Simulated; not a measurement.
# Zr27AlC3H9O54 at 3 levels of theory: results, times and hardware

The system is a slab of composition Zr27AlC3H9O54. A run at the HSE06-D3(BJ) level (94 atoms, 1×1×1 k mesh) took 20 s, on one NVIDIA H100 GPU and 4 threads of an AMD EPYC 7R13 (Zen 3).

Cell: 94 atoms, edges of 10.798, 10.798 and 22.847 Å, angles of 90°, 90° and 60°. Single points, run with an electronic-structure code. Settings: a 1×1×1 k mesh; no spin polarisation. Hardware for each run: one NVIDIA H100 GPU and 4 threads of an AMD EPYC 7R13 (Zen 3).
- PBE (plane waves to 420 eV with PAW; also forces): 3.1 s; gap 2.50 eV, largest force 0.598 eV/Å
- r²SCAN (plane waves to 500 eV with PAW; also forces): 4.0 s; gap 2.93 eV, largest force 0.493 eV/Å
- HSE06-D3(BJ) (plane waves to 420 eV with PAW): 20 s; gap 3.91 eV

No ratio to PBE is drawn for r²SCAN or HSE06-D3(BJ), since the runs differ in settings. The gap is 1.41 eV wider with HSE06-D3(BJ) than with PBE.

Times are wall-clock times, each measured once on a shared host, where other jobs can slow it. Other jobs may have used the GPU too. The times of the program are those of a development build of December 2026. Gaps lie between the cell's highest filled and lowest empty level on the k mesh. Results belong to these settings; their convergence is not shown here.
